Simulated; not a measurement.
C4H9NOSe: results and run times by method

C4H9NOSe (SMILES CC([SeH])CC(N)=O) has 16 atoms, and is taken here as neutral and with spin multiplicity 1. A run at the CCSD(T)/def2-SVP level (161 basis functions) needed 75 s, on 4 threads of an Arm Neoverse V1.

Neighbour distances include: C–Se 2.00 Å, C–O 1.22 Å, C–N 1.36 Å, C–C 1.52 to 1.53 Å. Single points, run with an electronic-structure code. Hardware for each run: 4 threads of an Arm Neoverse V1.

Method   Basis                       Energy (hartree)  Correlation energy (hartree)  Wall time  Notes
MP2      def2-TZVPP (360 functions)  −2687.39663       −1.39616                      17 s       15 frozen orbitals
CCSD(T)  def2-SVP (161 functions)    −2686.61541       −1.23917                      75 s       15 frozen orbitals

No cost ratio is given, since the runs differ in settings.

Another geometry was used too. Neighbour distances include: C–Se 2.00 Å, C–O 1.21 Å, C–N 1.35 Å, C–C 1.52 Å. Single point, computed with an electronic-structure code. Settings: def2-SVP (161 functions); no search from other starts. r²SCAN-D4 took 2.9 s on 4 threads of an Arm Neoverse V1. Result: energy −2688.71913 hartree.

The CCSD(T)/def2-SVP run was launched with:
    dft run input.yaml --threads 4 --pin off --max-ram 7830MiB --events-out events.jsonl --progress --plain --runs-dir runs

Times are wall-clock times, each measured once on a host shared with other jobs, which makes it rough. The program was a development build of December 2026, and later builds may differ in speed. Unless noted, its times include a search for a lower state from other starts. Results belong to these settings; their convergence is not shown here.
